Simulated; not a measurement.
# Si3NH6F: results and run times by method

Si3NH6F (SMILES F[SiH2][SiH]=N[SiH3]) has 11 atoms, and is taken here as neutral and with spin multiplicity 1. A run at the r²SCAN-D4/def2-SVP level (112 basis functions) finished in 1.3 s, on 2 threads of an Intel Xeon Gold 6455B (Sapphire Rapids). Every run below took under ten seconds.

Neighbour distances: Si–Si 2.30 Å, Si–F 1.62 Å, Si–N 1.61 to 1.72 Å, Si–H 1.46 to 1.47 Å. Single points, computed with an electronic-structure code. Each run used 2 threads of an Intel Xeon Gold 6455B (Sapphire Rapids).
- r²SCAN-D4 (def2-SVP, 112 functions; no search from other starts): 1.3 s; energy −1026.15740 hartree, HOMO–LUMO gap 2.68 eV
- HF (STO-3G, 43 functions): 0.24 s; energy −1012.03576 hartree

No ratio is drawn from the two times, since the runs differ in settings.

The r²SCAN-D4/def2-SVP run was launched with `dft run input.yaml --threads 2 --pin off --max-ram 4350MiB --events-out events.jsonl --progress --plain --runs-dir runs`.

Times are wall-clock times, each measured once on a shared host, where other jobs can slow it. The times of the program are those of a development build of December 2026. Unless noted, its times include a search for a lower state from other starts. The results hold for the settings shown, and need not be converged.
